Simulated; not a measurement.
# Ga7Sb7: results and run times by method

Ga7Sb7 has 14 atoms, and is taken here as neutral and with spin multiplicity 1. A run at the RPA@PBE/def2-SVP level (406 basis functions) took 12 s, on one NVIDIA H100 GPU and 2 threads of an AMD EPYC 7R13 (Zen 3), building on an earlier run. Every run below took under a minute.

Neighbour distances: Sb–Sb 2.94 Å, Ga–Sb 2.47 to 2.68 Å, Ga–Ga 2.47 to 2.95 Å. Single points, computed with an electronic-structure code. Settings: no search from other starts; core potential. Each one ran with one NVIDIA H100 GPU and 2 threads of an AMD EPYC 7R13 (Zen 3).
- PBE-D4 (def2-SVP, 406 functions; density fitting; started from an earlier run): 3.6 s; energy −15152.48796 hartree, HOMO–LUMO gap 1.26 eV
- r²SCAN-D4 (def2-TZVP, 686 functions; density fitting; started from an earlier run): 6.0 s; energy −15156.84894 hartree, HOMO–LUMO gap 1.42 eV
- B3LYP-D4 (def2-TZVP, 686 functions; density fitting; started from an earlier run): 7.0 s; energy −15157.19367 hartree, HOMO–LUMO gap 2.16 eV
- PBE0-D4 (def2-TZVP, 686 functions; density fitting): 7.0 s; energy −15154.57733 hartree, HOMO–LUMO gap 2.42 eV
- MP2 (def2-SVP, 406 functions; 91 frozen orbitals; started from an earlier run): 9.1 s; energy −15138.43146 hartree, correlation energy −2.30545 hartree
- RPA@PBE (def2-SVP, 406 functions; 91 frozen orbitals; started from an earlier run): 12 s; energy −15139.14554 hartree, correlation energy −3.27586 hartree

No ratio to PBE-D4/def2-SVP is drawn for the higher levels, since the runs differ in settings.

The RPA@PBE/def2-SVP run was launched with `dft run in.yaml --threads 2 --pin off --events-out ev --progress --plain --max-ram 22528MiB --backend cuda --devices 0, --max-vram 18GiB`.

Times are wall-clock times, each measured once on a host shared with other jobs, which makes it rough. Other jobs may have used the GPU too. The times of the program are those of a development build of December 2026. Results belong to these settings; their convergence is not shown here.
